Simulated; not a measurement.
# Timings for BeAlH2: PBE, CCSD(T) and more

BeAlH2 has 4 atoms, and is taken here as neutral and with spin multiplicity 2. A run at the CCSD(T)/def2-QZVPP level (166 basis functions) needed 13 s, on 4 threads of an Arm Neoverse V1.

Neighbour distances: Be–Al 2.32 Å, Al–H 1.60 Å, Be–H 1.34 Å. The geometry need not be a minimum. Single points, run with an electronic-structure code.

| Method | Basis | Energy (hartree) | Correlation energy (hartree) | Wall time | Hardware | Notes |
| --- | --- | --- | --- | --- | --- | --- |
| PBE | 6-31G (26 functions) | −258.08099 | – | 0.84 s | 1 thread, Intel Xeon Platinum 8581C (Emerald Rapids) | unrestricted |
| revPBE | 6-31G (26 functions) | −258.20614 | – | 0.78 s | 1 thread, Intel Xeon Platinum 8581C (Emerald Rapids) | unrestricted |
| r²SCAN | 6-31G (26 functions) | −258.21483 | – | 1.8 s | 1 thread, Intel Xeon Platinum 8581C (Emerald Rapids) | unrestricted |
| HF | 6-31G (26 functions) | −257.61738 | – | 0.27 s | 1 thread, Intel Xeon Platinum 8581C (Emerald Rapids) | unrestricted |
| B3LYP | 6-31G (26 functions) | −258.29082 | – | 0.63 s | 1 thread, Intel Xeon Platinum 8581C (Emerald Rapids) | unrestricted |
| PBE0 | 6-31G (26 functions) | −258.11385 | – | 0.54 s | 1 thread, Intel Xeon Platinum 8581C (Emerald Rapids) | unrestricted |
| ωB97M-V | 6-31G (26 functions) | −258.21938 | – | 3.0 s | 1 thread, Intel Xeon Platinum 8581C (Emerald Rapids) | unrestricted |
| B2PLYP | 6-31G (26 functions) | −258.09758 | – | 0.63 s | 1 thread, Intel Xeon Platinum 8581C (Emerald Rapids) | 6 frozen orbitals; unrestricted |
| MP2 | 6-31G (26 functions) | −257.66424 | −0.04841 | 0.39 s | 1 thread, Intel Xeon at 2.6 GHz | 6 frozen orbitals; restricted open-shell |
| RPA@PBE | 6-31G (26 functions) | −257.73746 | −0.13184 | 1.4 s | 1 thread, Intel Xeon Platinum 8581C (Emerald Rapids) | 6 frozen orbitals; unrestricted |
| FIC-NEVPT4(SD)(7,7) | 6-31G (26 functions) | −257.68348 | – | 3.2 s | 1 thread, Intel Xeon at 2.6 GHz | frozen core; restricted open-shell; no search from other starts |
| CCSD(T) | 6-31G (26 functions) | −257.68722 | −0.06985 | 0.57 s | 1 thread, Intel Xeon Platinum 8581C (Emerald Rapids) | 6 frozen orbitals; unrestricted |
| CCSD(T) | def2-QZVPP (166 functions) | −257.80719 | −0.13985 | 13 s | 4 threads, Arm Neoverse V1 | 6 frozen orbitals; unrestricted |
| CCSDT | 6-31G (26 functions) | −257.68873 | −0.07135 | 1.4 s | 1 thread, Arm Neoverse V2 | 5 frozen orbitals; unrestricted |
| CCSDT(Q) | 6-31G (26 functions) | −257.68790 | −0.07052 | 1.7 s | 1 thread, Intel Xeon Platinum 8581C (Emerald Rapids) | 6 frozen orbitals; unrestricted |
| CCSDTQ | 6-31G (26 functions) | −257.68792 | −0.07209 | 15 s | 1 thread, Intel Xeon Platinum 8581C (Emerald Rapids) | 6 frozen orbitals; restricted open-shell |
| full CI | 6-31G (26 functions) | −257.68792 | – | 17 s | 1 thread, Intel Xeon Platinum 8581C (Emerald Rapids) | 6 frozen orbitals; restricted open-shell |

No ratio to PBE/6-31G is drawn for the higher levels, because of different hardware or settings or searches for a lower state. CCSDT(Q)/6-31G lies 0.68 millihartree below CCSD(T)/6-31G.

The CCSD(T)/def2-QZVPP run was launched with `dft run in.yaml --threads 4 --pin off --events-out ev --progress --plain --max-ram 9574MiB`.

Times are wall-clock times, each measured once on a shared host, where other jobs can slow it. The program was a development build of December 2026, and later builds may differ in speed. Unless noted, its times include a search for a lower state from other starts. The results hold for the settings shown, and need not be converged.
